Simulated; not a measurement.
# CrN2H2Cl2 at 10 levels of theory: results, times and hardware

CrN2H2Cl2 has 7 atoms, and is taken here as neutral and with spin multiplicity 1. A run at the RPA@PBE/def2-TZVP level (193 basis functions) took 5.5 s, on 4 threads of an Arm Neoverse V1, building on an earlier run. Every run below took under ten seconds.

Neighbour distances: Cr–Cl 2.15 Å, Cr–N 1.57 Å, N–H 1.02 Å. Single points, computed with an electronic-structure code. Settings: def2-TZVP (193 functions); no search from other starts; started from an earlier run. Hardware for each run: 4 threads of an Arm Neoverse V1.

| Method | Energy (hartree) | Correlation energy (hartree) | HOMO–LUMO gap (eV) | Dipole (D) | Wall time | Notes |
| --- | --- | --- | --- | --- | --- | --- |
| PBE-D4 | −2075.04634 | – | 2.62 | 4.08 | 3.1 s | also forces |
| revPBE-D4 | −2075.48464 | – | 2.64 | – | 2.3 s |  |
| B97M-V | −2075.21023 | – | 2.97 | – | 9.5 s |  |
| r²SCAN-D4 | −2075.59991 | – | 2.88 | – | 5.5 s |  |
| HF | −2072.20116 | – | 11.25 | – | 8.5 s |  |
| BHLYP-D4 | −2075.50233 | – | 7.04 | – | 5.5 s |  |
| LC-ωPBE | −2075.15354 | – | 9.61 | – | 3.6 s |  |
| PBE0-D4 | −2075.04599 | – | 4.76 | – | 4.6 s |  |
| B2PLYP | −2075.24200 | – | – | – | 6.5 s | 17 frozen orbitals |
| RPA@PBE | −2074.25008 | −2.15501 | – | – | 5.5 s | 17 frozen orbitals |

No ratio to PBE-D4 is drawn for the higher levels, since the runs differ in settings.

The RPA@PBE run was launched with `dft run in.yaml --threads 4 --pin off --events-out ev --progress --plain --max-ram 3916MiB`.

Times are wall-clock times, each measured once on a host shared with other jobs, which makes it rough. The program was a development build of December 2026, and later builds may differ in speed. Results belong to these settings; their convergence is not shown here.
